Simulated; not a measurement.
# How long does CCSD(T) take for C4H10AlN?

C4H10AlN (SMILES C=C[CH2][Al]([CH3])[NH2]) has 16 atoms, and is taken here as neutral and with spin multiplicity 1. A run at the CCSD(T)/def2-SVP level (138 basis functions) needed 11 s, on 2 threads of an Intel Xeon 6975P-C (Granite Rapids). Every run below took under a minute.

Neighbour distances include: Al–N 1.78 Å, Al–C 1.97 to 1.99 Å, C–C 1.35 to 1.49 Å, N–H 1.02 Å. Single points, computed with an electronic-structure code. Each run used 2 threads of an Intel Xeon 6975P-C (Granite Rapids).

| Method | Basis | Energy (hartree) | Correlation energy (hartree) | Wall time | Notes |
| --- | --- | --- | --- | --- | --- |
| MP2 | def2-TZVPP (337 functions) | −454.75453 | −0.97707 | 7.5 s | 10 frozen orbitals |
| CCSD(T) | def2-SVP (138 functions) | −454.34362 | −0.89043 | 11 s | 10 frozen orbitals |

No ratio is drawn from the two times, since the runs differ in settings.

Another geometry was used too. Neighbour distances include: Al–N 1.78 Å, Al–C 1.99 to 2.03 Å, C–C 1.33 to 1.48 Å, N–H 1.01 Å. Single point, computed with an electronic-structure code. Settings: def2-SVP (138 functions); no search from other starts. r²SCAN-D4 took 1.4 s on 2 threads of an Intel Xeon 6975P-C (Granite Rapids). Result: energy −455.25805 hartree, HOMO–LUMO gap 4.97 eV.

The CCSD(T)/def2-SVP run was launched with `dft run input.yaml --threads 2 --pin off --max-ram 5220MiB --events-out events.jsonl --progress --plain --runs-dir runs`.

Each time is the wall time of a single run on a shared host, where other jobs can slow it. The program was a development build of December 2026, and later builds may differ in speed. Unless noted, its times include a search for a lower state from other starts. Results belong to these settings; their convergence is not shown here.
